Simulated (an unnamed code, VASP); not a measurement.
# What r²SCAN cost for Be3GeS4

The system is a crystal of composition Be3GeS4. A relaxation of cell and atoms at the r²SCAN+rVV10 level (8 atoms, 6×6×6 k mesh) took 37 min in VASP, with 1 MPI rank on an AMD EPYC (Zen 5).

Starting cell: 8 atoms, space group P-43m, edges of 5.038 Å, angles of 90°, 15.99 Å³ per atom. Relaxation of cell and atoms, run with VASP 6.6.1. Settings: plane waves to 660 eV with PAW (Be, Ge_d, S); a 6×6×6 k mesh; no spin polarisation. r²SCAN+rVV10 took 37 min with 1 MPI rank on an AMD EPYC (Zen 5). Result: relaxed volume 16.72 Å³/atom, no gap.

The time of r²SCAN+rVV10 includes a first relaxation with PBE, which took 6.9 min.

Starting cell: 8 atoms, space group P1, edges of 5.082, 5.003 and 5.033 Å, angles of 89.7°, 89.6° and 90.2°, 16.00 Å³ per atom. Relaxation of cell and atoms, computed with the unnamed code. Settings: plane waves to 420 eV with PAW; a 4×4×4 k mesh; no spin polarisation; PBEsol. Result: relaxed volume 17.07 Å³/atom, gap 1.68 eV.

Each step of the r²SCAN+rVV10 run was launched with `mpirun -np 1 vasp_std > vasp.out`.

Times are wall-clock times, each measured once on a shared host, where other jobs can slow it. Gaps are read on the k mesh, which can miss the band edges. The results hold for the settings shown, and need not be converged.
